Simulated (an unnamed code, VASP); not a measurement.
# How long does r²SCAN take for LiSn?

The system is a crystal of composition LiSn. A relaxation of cell and atoms at the r²SCAN level (2 atoms, 12×12×12 k mesh) took 32 s in the unnamed code, on 1 thread of an Arm Neoverse V1.

Starting cell: 2 atoms, space group Pm-3m, edges of 3.484 Å, angles of 90°, 21.14 Å³ per atom. Relaxation of cell and atoms, run with the unnamed code. Settings: plane waves to 500 eV with PAW; a 12×12×12 k mesh; no spin polarisation. r²SCAN took 32 s on 1 thread of an Arm Neoverse V1. Result: relaxed volume 20.13 Å³/atom, no gap.

Another cell: 2 atoms, space group Pm-3m, edges of 3.398 Å, angles of 90°, 19.62 Å³ per atom. Single point, run with VASP 6.6.1. Settings: plane waves to 750 eV with PAW (Li_sv, Sn_d); a 12×12×12 k mesh; no spin polarisation; PBEsol. Result: no gap, pressure 0.0 GPa.

The r²SCAN run was launched with `dft run input.yaml --threads 1 --pin off --max-ram 2560MiB --backend cpu --events-out ev --progress --plain --runs-dir out`.

Times are wall-clock times, each measured once on a shared host, where other jobs can slow it. The times of the unnamed code are those of a development build of December 2026. The results hold for the settings shown, and need not be converged.
